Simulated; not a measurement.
# Timings for C6H16O2Si: PBE, PBE0 and more

C6H16O2Si has 25 atoms, and is taken here with a charge of +1 and with spin multiplicity 2. A run at the PBE0-D4/def2-TZVP level (381 basis functions) needed 43 s, on 4 threads of an Arm Neoverse V2. Every run below took under a minute.

Neighbour distances include: Si–O 1.68 to 1.69 Å, Si–C 1.87 to 1.88 Å, C–O 1.42 Å, C–C 1.52 Å. Single points, run with an electronic-structure code. Settings: def2-TZVP (381 functions); unrestricted; no search from other starts. Each one ran with 4 threads of an Arm Neoverse V2.

| Method | Energy (hartree) | Wall time | Notes |
| --- | --- | --- | --- |
| PBE-D4 | −677.52987 | 11 s | started from an earlier run |
| PBE0-D4 | −677.57945 | 43 s |  |
| r²SCANh-D4 | −677.88733 | 46 s | started from an earlier run |

No ratio to PBE-D4 is drawn for PBE0-D4 or r²SCANh-D4, because of different settings or a start from an earlier run.

The PBE0-D4 run was launched with `dft run in.yaml --threads 4 --pin off --events-out ev --progress --plain --max-ram 6963MiB`.

Times are wall-clock times, each measured once on a shared host, where other jobs can slow it. The program was a development build of December 2026, and later builds may differ in speed. The results hold for the settings shown, and need not be converged.
